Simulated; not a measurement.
# Timings for Al32CAs31: PBEsol and HSE06

The system is a supercell of composition Al32CAs31 with a charge of +1 per cell. A run at the HSE06 level (64 atoms, 1×1×1 shifted k mesh) finished in 44 s, on one NVIDIA GB200 GPU and 8 threads of an Arm Neoverse V2. Every run below took under a minute.

Cell: 64 atoms, edges of 11.348 Å, angles of 90°, 22.83 Å³ per atom. Single point with forces, populations and analysis of states, run with an electronic-structure code. Settings: plane waves to 420 eV with PAW; a 1×1×1 shifted k mesh; spin-polarised; symmetry off. HSE06 took 44 s on one NVIDIA GB200 GPU and 8 threads of an Arm Neoverse V2. Result: largest force 0.064 eV/Å.

At one k point in this cell, the results of HSE06 may be off.

Starting cell: 64 atoms, edges of 11.348 Å, angles of 90°, 22.83 Å³ per atom. Its atoms' positions may differ from those above. Relaxation of the atoms, computed with an electronic-structure code. Further output: populations. Settings: plane waves to 420 eV with PAW; a 1×1×1 shifted k mesh; no spin polarisation; symmetry off. PBEsol took 7.8 s on one NVIDIA GB300 GPU and 8 threads of an Arm Neoverse V2. Result: no gap.

The HSE06 run was launched with `dft run in.yaml --threads 8 --pin off --max-ram 118750MiB --runs-dir r --events-out ev --progress --plain --backend cuda --devices 0, --max-vram 170GiB`.

Times are wall-clock times, each measured once on a shared host, where other jobs can slow it. Other jobs may have used the GPU too. The program was a development build of December 2026, and later builds may differ in speed. With spin, its times can include a search for a lower state. The 1×1×1 mesh is coarse, and a denser one would cost more. The results hold for the settings shown, and need not be converged.
